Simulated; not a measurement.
C5H10Se: results and run times by method

C5H10Se (SMILES C=C(C)C(C)[SeH]) has 16 atoms, and is taken here as neutral and with spin multiplicity 1. A run at the CCSD(T)/def2-SVP level (152 basis functions) finished in 43 s, on 4 threads of an Arm Neoverse V2. Every run below took under a minute.

Neighbour distances: C–Se 2.01 Å, C–C 1.34 to 1.52 Å, Se–H 1.48 Å, C–H 1.09 to 1.10 Å. Single points, run with an electronic-structure code. Each run used 4 threads of an Arm Neoverse V2.

Method   Basis                       Energy (hartree)  Correlation energy (hartree)  HOMO–LUMO gap (eV)  Dipole (D)  Wall time  Notes
PBE0     def2-SVPD (221 functions)   −2597.13697       –                             5.94                1.24        8.7 s      also forces
MP2      def2-TZVPP (343 functions)  −2596.18745       −1.13441                      –                   –           11 s       14 frozen orbitals
CCSD(T)  def2-SVP (152 functions)    −2595.58491       −1.04096                      –                   –           43 s       14 frozen orbitals

No ratio to PBE0/def2-SVPD is drawn for MP2/def2-TZVPP or CCSD(T)/def2-SVP, since the runs differ in settings.

Another geometry was used too. Neighbour distances: C–Se 2.02 Å, C–C 1.33 to 1.52 Å, Se–H 1.45 Å, C–H 1.08 to 1.10 Å. Single point, run with an electronic-structure code. Settings: def2-SVP (152 functions); no search from other starts. r²SCAN-D4 took 2.4 s on 4 threads of an Arm Neoverse V2. Result: energy −2597.51777 hartree.

The CCSD(T)/def2-SVP run was launched with:
    dft run input.yaml --threads 4 --pin off --max-ram 7830MiB --events-out events.jsonl --progress --plain --runs-dir runs

Times are wall-clock times, each measured once on a shared host, where other jobs can slow it. The times of the program are those of a development build of December 2026. Unless noted, its times include a search for a lower state from other starts. The results hold for the settings shown, and need not be converged.
